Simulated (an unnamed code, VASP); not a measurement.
# The cost of calculations on IrTe2

The system is a crystal of composition IrTe2. A run at the r²SCAN level (6 atoms, 7×7×2 k mesh) took 10 min in VASP, with 1 MPI rank on an Intel Xeon Platinum 8259CL (Cascade Lake).

Starting cell: 3 atoms, space group P-3m1, edges of 3.930, 3.930 and 5.393 Å, angles of 90°, 90° and 120°, 24.05 Å³ per atom. Relaxation of cell and atoms, run with the unnamed code. Settings: plane waves to 420 eV with PAW; a 6×6×4 k mesh; no spin polarisation; PBE. Result: relaxed volume 25.42 Å³/atom, no gap.

Another cell: 6 atoms, space group P-3m1, edges of 3.930, 3.930 and 10.786 Å, angles of 90°, 90° and 120°, 24.05 Å³ per atom. Single point with forces, stress and populations, computed with VASP 6.6.1. Settings: plane waves to 550 eV with PAW (Ir, Te); a 7×7×2 k mesh; spin-polarised. r²SCAN took 10 min with 1 MPI rank on an Intel Xeon Platinum 8259CL (Cascade Lake). Result: no gap, pressure 3.6 GPa, largest force 0.296 eV/Å.

The time of r²SCAN includes a first step with PBE, which took 2.4 min.

Each step of the r²SCAN run was launched with `mpirun -np 1 vasp_std > vasp.out`.

Each time is the wall time of a single run on a host shared with other jobs, which makes it rough. The unnamed code was a development build of December 2026. The results hold for the settings shown, and need not be converged.
